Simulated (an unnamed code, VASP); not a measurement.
# What r²SCAN cost for Ta4W4

The system is an interface cell of composition Ta4W4. A relaxation of the atoms and part of the cell at the r²SCAN level (8 atoms, 13×13×2 k mesh) needed 3.8 min in the unnamed code, on 2 threads of an Arm Neoverse V1.

Cell: 8 atoms, edges of 2.841, 2.841 and 22.117 Å, angles of 70°, 70° and 109.5°. Single point with forces and stress, computed with VASP 6.6.1. Settings: plane waves to 400 eV with PAW (Ta_pv, W_sv); a 13×13×2 k mesh; no spin polarisation; PBEsol with 1 MPI rank on an AMD EPYC (Zen 5). Result: no gap, largest force 0.015 eV/Å.

Another structure of this composition, at the start: 8 atoms, edges of 2.744, 2.744 and 22.619 Å, angles of 71.2°, 71.2° and 109.5°. Relaxation of the atoms and part of the cell, run with the unnamed code. Further output: populations and fields on a grid. Settings: plane waves to 500 eV with PAW; a 13×13×2 k mesh; no spin polarisation. r²SCAN took 3.8 min on 2 threads of an Arm Neoverse V1. Result: no gap.

The r²SCAN run was launched with `dft run input.yaml --threads 2 --pin off --max-ram 5120MiB --backend cpu --events-out ev --progress --plain --runs-dir out`.

Each time is the wall time of a single run on a shared host, where other jobs can slow it. The times of the unnamed code are those of a development build of December 2026. The results hold for the settings shown, and need not be converged.
